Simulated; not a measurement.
# The cost of calculations on La36O53F

The system is a supercell of composition La36O53F. A run at the HSE06 level (90 atoms, 1×1×1 k mesh) finished in 14 min, on 8 threads of an Intel Xeon Platinum 8259CL (Cascade Lake), building on an earlier run.

Cell: 90 atoms, edges of 11.822, 11.822 and 12.376 Å, angles of 90°, 90° and 120°, 16.64 Å³ per atom. Single points with forces, run with an electronic-structure code. Settings: spin-polarised; total moment held. Each run used 8 threads of an Intel Xeon Platinum 8259CL (Cascade Lake).
- PBE (plane waves to 420 eV with PAW (an earlier set); 2×2×2 shifted mesh; started from an earlier run; also populations, field gradients and analysis of states): 4.7 min; gap 0.30 eV, largest force 0.104 eV/Å, net moment 1.00 μB
- r²SCAN (plane waves to 500 eV with PAW (an earlier set); 1×1×1 mesh): 73 s; gap 0.39 eV, largest force 0.065 eV/Å, net moment 1.00 μB
- HSE06 (plane waves to 420 eV with PAW (an earlier set); 1×1×1 mesh; started from an earlier run; also populations, field gradients and analysis of states): 14 min; gap 0.74 eV, largest force 0.343 eV/Å, net moment 1.00 μB

No ratio to PBE is drawn for r²SCAN or HSE06, since the runs differ in settings.

The HSE06 run was launched with `dft run input.yaml --threads 8 --pin off --max-ram 19783MiB --backend cpu --events-out ev --progress --plain --runs-dir out`.

Times are wall-clock times, each measured once on a host shared with other jobs, which makes it rough. The program was a development build of December 2026, and later builds may differ in speed. With spin, its times can include a search for a lower state. Gaps lie between the cell's highest filled and lowest empty level on the k mesh. Results belong to these settings; their convergence is not shown here.
